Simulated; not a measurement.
# How long does CCSD(T) take for C6H15F3InP?

C6H15F3InP (SMILES CC[P+](CC)(CC)[In-]([F])([F])[F]) has 26 atoms, and is taken here as neutral and with spin multiplicity 1. A run at the CCSD(T)/def2-TZVPP level (581 basis functions) needed 82 s, on one NVIDIA H100 GPU and 11 threads of an AMD EPYC 7R13 (Zen 3). Every run below took under five minutes.

Neighbour distances include: In–P 2.58 Å, In–F 1.97 Å, C–P 1.82 Å, C–C 1.52 Å. Single points, run with an electronic-structure code. Settings: core potential. Hardware for each run: one NVIDIA H100 GPU and 11 threads of an AMD EPYC 7R13 (Zen 3).

| Method | Basis | Energy (hartree) | Correlation energy (hartree) | HOMO–LUMO gap (eV) | Dipole (D) | Wall time | Notes |
| --- | --- | --- | --- | --- | --- | --- | --- |
| LDA | def2-TZVPP (581 functions) | −1063.33152 | – | 4.92 | – | 3.2 s |  |
| revPBE-D4 | def2-TZVPP (581 functions) | −1068.94283 | – | 5.19 | – | 2.8 s |  |
| B97M-V | def2-TZVPP (581 functions) | −1068.89326 | – | 5.69 | – | 3.9 s |  |
| r²SCAN-D4 | def2-TZVPP (581 functions) | −1068.85827 | – | 5.72 | 9.23 | 3.3 s | also forces |
| HSE06-D4 | def2-TZVPP (581 functions) | −1068.34779 | – | 6.71 | – | 3.9 s |  |
| PBE0-D4 | def2-TZVPP (581 functions) | −1068.38520 | – | 7.47 | – | 2.6 s |  |
| r²SCAN0-D4 | def2-TZVPP (581 functions) | −1068.76060 | – | 7.85 | – | 3.7 s |  |
| PBE-QIDH | def2-TZVPP (581 functions) | −1068.01483 | – | – | – | 4.1 s | 18 frozen orbitals |
| MP2 | def2-QZVPP (1115 functions) | −1067.22900 | −2.60971 | – | – | 8.0 s | 18 frozen orbitals |
| RPA@PBE | def2-TZVPP (581 functions) | −1068.01919 | −3.58600 | – | – | 5.5 s | 18 frozen orbitals |
| CCSD(T) | def2-TZVPP (581 functions) | −1066.99852 | −2.41677 | – | – | 82 s | 18 frozen orbitals |

No ratio to LDA/def2-TZVPP is drawn for the higher levels, because of different settings or a GPU on a shared host.

The CCSD(T)/def2-TZVPP run was launched with `dft run in.yaml --threads 11 --pin off --events-out ev --progress --plain --max-ram 174080MiB --backend cuda --devices 0, --max-vram 75GiB`.

Each time is the wall time of a single run on a shared host, where other jobs can slow it. The times of the program are those of a development build of December 2026. Unless noted, its times include a search for a lower state from other starts. The results hold for the settings shown, and need not be converged.
